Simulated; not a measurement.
ZnNH4OCl at 12 levels of theory: results, times and hardware

ZnNH4OCl has 8 atoms, and is taken here as neutral and with spin multiplicity 1. A run at the CCSD(T)/def2-TZVPP level (224 basis functions) needed 49 s, on 8 threads of an Arm Neoverse V2. Every run below took under a minute.

Neighbour distances include: Zn–Cl 2.14 Å, Zn–O 1.81 Å, Zn–N 2.13 Å, O–H 0.96 Å. The geometry need not be a minimum. Single points, run with an electronic-structure code. Each run used 8 threads of an Arm Neoverse V2.

Method     Basis                       Energy (hartree)  Correlation energy (hartree)  HOMO–LUMO gap (eV)  Wall time  Notes
BLYP-D4    def2-TZVPP (224 functions)  −2372.21594       –                             –                   0.90 s
PBE-D4     def2-TZVPP (224 functions)  −2371.55733       –                             –                   0.90 s
B97M-V     def2-TZVPP (224 functions)  −2371.64888       –                             –                   3.4 s
r²SCAN-D4  def2-TZVPP (224 functions)  −2372.05062       –                             –                   1.9 s
HF         STO-3G (41 functions)       −2341.78369       –                             –                   0.25 s
B3LYP-D4   def2-TZVPP (224 functions)  −2372.23694       –                             –                   1.2 s
PBE0-D4    def2-TZVPP (224 functions)  −2371.61724       –                             7.14                1.3 s
ωB97M-V    def2-TZVPP (224 functions)  −2371.99087       –                             –                   3.6 s
PBE-QIDH   def2-TZVPP (224 functions)  −2371.27186       –                             –                   2.2 s      16 frozen orbitals
MP2        def2-QZVPP (404 functions)  −2370.45561       −1.26693                      –                   6.5 s      16 frozen orbitals
RPA@PBE    def2-TZVPP (224 functions)  −2370.73964       −1.68817                      –                   2.0 s      16 frozen orbitals
CCSD(T)    def2-TZVPP (224 functions)  −2370.31826       −1.19242                      –                   49 s       16 frozen orbitals

With matching settings and hardware, PBE-QIDH/def2-TZVPP took about 0.65 times as long as B97M-V/def2-TZVPP, RPA@PBE/def2-TZVPP about 0.59 times and CCSD(T)/def2-TZVPP about 14 times. A ratio under one can come from fewer iterations or a quieter host. No ratio to B97M-V/def2-TZVPP is drawn for MP2/def2-QZVPP, since the runs differ in settings.

The CCSD(T)/def2-TZVPP run was launched with:
    dft run in.yaml --threads 8 --pin off --events-out ev --progress --plain --max-ram 19148MiB

Each time is the wall time of a single run on a shared host, where other jobs can slow it. The times of the program are those of a development build of December 2026. Unless noted, its times include a search for a lower state from other starts. Results belong to these settings; their convergence is not shown here.
